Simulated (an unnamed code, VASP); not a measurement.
# How long does HSE06 take for Al32HO48?

The system is a supercell of composition Al32HO48 with a charge of −1 per cell. A run at the HSE06 level (81 atoms, 1×1×1 k mesh) needed 30 s in the unnamed code, on 8 threads of an Intel Xeon Platinum 8375C (Ice Lake).

Cell: 81 atoms, edges of 10.361 Å, angles of 55.3°, 8.65 Å³ per atom. Single points with forces, run with the unnamed code. Settings: no spin polarisation. Each one ran with 8 threads of an Intel Xeon Platinum 8375C (Ice Lake).
- PBE (plane waves to 420 eV with PAW (an earlier set); 1×1×1 shifted mesh): 4.2 s; gap 3.65 eV, largest force 0.029 eV/Å
- r²SCAN (plane waves to 500 eV with PAW (an earlier set); 1×1×1 mesh): 4.8 s; gap 4.12 eV, largest force 0.106 eV/Å
- HSE06 (plane waves to 420 eV with PAW (an earlier set); 1×1×1 mesh): 30 s; gap 4.94 eV, largest force 0.086 eV/Å

No ratio to PBE is drawn for r²SCAN or HSE06, since the runs differ in settings.

Cell: 81 atoms, edges of 10.361 Å, angles of 55.3°, 8.65 Å³ per atom. Its atoms' positions may differ from those above. Single points with forces, stress and fields on a grid, computed with VASP 6.6.1. Settings: plane waves to 520 eV with PAW (Al, H, O); a 1×1×1 k mesh; no spin polarisation.
- PBE: largest force 0.014 eV/Å
- HSE06 (PRECFOCK = Fast): largest force 0.103 eV/Å

The HSE06 (unnamed code) run was launched with `dft run input.yaml --threads 8 --pin off --max-ram 19783MiB --backend cpu --events-out ev --progress --plain --runs-dir out`.

Each time is the wall time of a single run on a host shared with other jobs, which makes it rough. The unnamed code was a development build of December 2026, and later builds may differ in speed. Gaps lie between the cell's highest filled and lowest empty level on the k mesh. The 1×1×1 mesh is coarse, and a denser one would cost more. The results hold for the settings shown, and need not be converged.
